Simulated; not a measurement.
# BNH2OClF: results and run times by method

BNH2OClF (SMILES ONB(F)Cl) has 7 atoms, and is taken here as neutral and with spin multiplicity 1. A run at the CCSD(T)/def2-SVP level (84 basis functions) finished in 3.6 s, on 1 thread of an Intel Xeon 6975P-C (Granite Rapids). Every run below took under ten seconds.

Neighbour distances include: B–Cl 1.77 Å, N–O 1.39 Å, B–F 1.32 Å, B–N 1.40 Å. Single points, computed with an electronic-structure code. Each run used 1 thread of an Intel Xeon 6975P-C (Granite Rapids).

| Method | Basis | Energy (hartree) | Correlation energy (hartree) | Wall time | Notes |
| --- | --- | --- | --- | --- | --- |
| MP2 | def2-TZVPP (194 functions) | −715.28400 | −0.97639 | 3.0 s | 9 frozen orbitals |
| CCSD(T) | def2-SVP (84 functions) | −714.63502 | −0.79657 | 3.6 s | 9 frozen orbitals |

No cost ratio is given, since the runs differ in settings.

Another geometry was used too. Neighbour distances include: B–Cl 1.74 Å, N–O 1.40 Å, B–F 1.33 Å, B–N 1.38 Å. Single point, computed with an electronic-structure code. Settings: def2-SVP (84 functions); no search from other starts. r²SCAN-D4 took 1.0 s on 1 thread of an Intel Xeon 6975P-C (Granite Rapids). Result: energy −715.66127 hartree.

The CCSD(T)/def2-SVP run was launched with `dft run input.yaml --threads 1 --pin off --max-ram 2610MiB --events-out events.jsonl --progress --plain --runs-dir runs`.

Times are wall-clock times, each measured once on a host shared with other jobs, which makes it rough. The program was a development build of December 2026, and later builds may differ in speed. Unless noted, its times include a search for a lower state from other starts. Results belong to these settings; their convergence is not shown here.
